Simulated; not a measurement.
# Zr2VNi3 at 2 levels of theory: results, times and hardware

The system is a crystal of composition Zr2VNi3. A run at the r²SCAN level (6 atoms, 12×12×12 k mesh) took 2.3 min, on 1 thread of an Arm Neoverse V1. Every run below took under five minutes.

Cell: 6 atoms, space group R-3m, edges of 4.935 Å, angles of 61.3°, 14.57 Å³ per atom. Single points with forces and stress, run with an electronic-structure code. Settings: a 12×12×12 k mesh; no spin polarisation. Hardware for each run: 1 thread of an Arm Neoverse V1.

| Method | Basis | Gap (eV) | Pressure (GPa) | Largest force (eV/Å) | Wall time | Notes |
| --- | --- | --- | --- | --- | --- | --- |
| PBE | PAW, 420 eV | none | 2.1 | 0.087 | 59 s | also populations |
| r²SCAN | PAW, 500 eV | none | −1.3 | 0.082 | 2.3 min |  |

No cost ratio is given, since the runs differ in settings.

The r²SCAN run was launched with `dft run input.yaml --threads 1 --pin off --max-ram 2560MiB --backend cpu --events-out ev --progress --plain --runs-dir out`.

Each time is the wall time of a single run on a shared host, where other jobs can slow it. The program was a development build of December 2026, and later builds may differ in speed. Results belong to these settings; their convergence is not shown here.
